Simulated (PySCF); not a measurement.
# C3H7GeNOSi at 2 levels of theory: results, times and hardware

C3H7GeNOSi (SMILES O=CN[SiH2]C#[C][GeH3]) has 14 atoms, and is taken here as neutral and with spin multiplicity 1. A TDDFT calculation at the PBE0/def2-SVPD level (221 basis functions) needed 31 s in PySCF, on 1 thread of an Arm Neoverse V2. Every run below took under five minutes.

Neighbour distances include: Ge–C 1.89 Å, Si–N 1.77 Å, Si–C 1.86 Å, C–O 1.21 Å. TDDFT calculation with polarisability, run with PySCF 2.14.0 (with in-house routines). Settings: def2-SVPD (221 functions); density fitting. PBE0 (6 singlets and 2 triplets) took 31 s on 1 thread of an Arm Neoverse V2. Result: lowest singlet excitation 5.66 eV, HOMO–LUMO gap 7.24 eV.

Another geometry was used too. Neighbour distances include: Ge–C 1.90 Å, Si–N 1.77 Å, Si–C 1.84 Å, C–O 1.21 Å. TDDFT calculation with polarisability, run with PySCF 2.14.0 (with in-house routines). Settings: def2-SVPD (221 functions); density fitting; continuum solvent, acetonitrile. CAM-B3LYP (6 singlets) took 1.8 min on 1 thread of an Intel Xeon at 2.5 GHz. Result: lowest singlet excitation 5.65 eV, HOMO–LUMO gap 9.85 eV.

Times are wall-clock times, each measured once on a shared host, where other jobs can slow it. The results hold for the settings shown, and need not be converged.
